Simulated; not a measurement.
# What HF and r²SCAN cost for CH5ClFSi2

CH5ClFSi2 (SMILES F[SiH2]C[SiH+]Cl) has 10 atoms, and is taken here with a charge of +1 and with spin multiplicity 1. A run at the r²SCAN-D4/def2-SVP level (107 basis functions) finished in 1.3 s, on 2 threads of an Intel Xeon 6975P-C (Granite Rapids). Every run below took under ten seconds.

Neighbour distances include: Si–Cl 1.95 Å, Si–F 1.61 Å, Si–C 1.86 to 1.97 Å, Si–H 1.45 Å. Single points, computed with an electronic-structure code. Each run used 2 threads of an Intel Xeon 6975P-C (Granite Rapids).
- r²SCAN-D4 (def2-SVP, 107 functions; no search from other starts): 1.3 s; energy −1179.36104 hartree, HOMO–LUMO gap 4.31 eV
- HF (STO-3G, 42 functions): 0.18 s; energy −1164.00512 hartree

No cost ratio is given, since the runs differ in settings.

The r²SCAN-D4/def2-SVP run was launched with `dft run input.yaml --threads 2 --pin off --max-ram 4350MiB --events-out events.jsonl --progress --plain --runs-dir runs`.

Times are wall-clock times, each measured once on a host shared with other jobs, which makes it rough. The program was a development build of December 2026, and later builds may differ in speed. Unless noted, its times include a search for a lower state from other starts. The results hold for the settings shown, and need not be converged.
